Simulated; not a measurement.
The cost of calculations on NaGeNClF

NaGeNClF has 5 atoms, and is taken here as neutral and with spin multiplicity 1. A run at the CCSD(T)/def2-SVP level (93 basis functions) took 18 s, on 1 thread of an Arm Neoverse V1.

Neighbour distances include: Ge–Cl 2.47 Å, Na–Ge 3.32 Å, Ge–N 1.79 Å, Na–Cl 2.52 Å. Single points, computed with an electronic-structure code. Each one ran with 1 thread of an Arm Neoverse V1.

Method   Basis                       Energy (hartree)  Correlation energy (hartree)  Wall time  Notes
MP2      def2-TZVPP (184 functions)  −2851.72676       −1.05427                      14 s       17 frozen orbitals
CCSD(T)  def2-SVP (93 functions)     −2850.74997       −0.74849                      18 s       17 frozen orbitals

No ratio is drawn from the two times, since the runs differ in settings.

Another geometry was used too. Neighbour distances include: Ge–Cl 2.31 Å, Na–Ge 2.90 Å, Ge–N 1.75 Å, Na–Cl 2.48 Å. Single point, run with an electronic-structure code. Settings: def2-SVP (93 functions); no search from other starts. r²SCAN-D4 took 4.2 s on 1 thread of an Arm Neoverse V1. Result: energy −2853.37724 hartree.

The CCSD(T)/def2-SVP run was launched with:
    dft run input.yaml --threads 1 --pin off --max-ram 2610MiB --events-out events.jsonl --progress --plain --runs-dir runs

Times are wall-clock times, each measured once on a host shared with other jobs, which makes it rough. The times of the program are those of a development build of December 2026. Unless noted, its times include a search for a lower state from other starts. The results hold for the settings shown, and need not be converged.
